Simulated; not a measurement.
In3H3I6 at 3 levels of theory: results, times and hardware

In3H3I6 has 12 atoms, and is taken here as neutral and with spin multiplicity 3, which need not be its ground state. A run at the PBE0-D4/def2-TZVP level (468 basis functions) finished in 13 s, on one NVIDIA H100 GPU and 2 threads of an AMD EPYC 7R13 (Zen 3).

Neighbour distances: In–I 2.68 to 2.69 Å, In–H 1.91 Å. Single points, computed with an electronic-structure code. Settings: def2-TZVP (468 functions); unrestricted; no search from other starts; density fitting; core potential. Each one ran with one NVIDIA H100 GPU and 2 threads of an AMD EPYC 7R13 (Zen 3).

Method     Energy (hartree)  Wall time  Notes
PBE-D4     −2358.65778       13 s       started from an earlier run
r²SCAN-D4  −2359.62641       22 s       started from an earlier run
PBE0-D4    −2358.79214       13 s

No ratio to PBE-D4 is drawn for r²SCAN-D4 or PBE0-D4, because of different settings or a start from an earlier run.

The PBE0-D4 run was launched with:
    dft run in.yaml --threads 2 --pin off --events-out ev --progress --plain --max-ram 32768MiB --backend cuda --devices 0, --max-vram 18GiB

Times are wall-clock times, each measured once on a shared host, where other jobs can slow it. Other jobs may have used the GPU too. The times of the program are those of a development build of December 2026. Results belong to these settings; their convergence is not shown here.
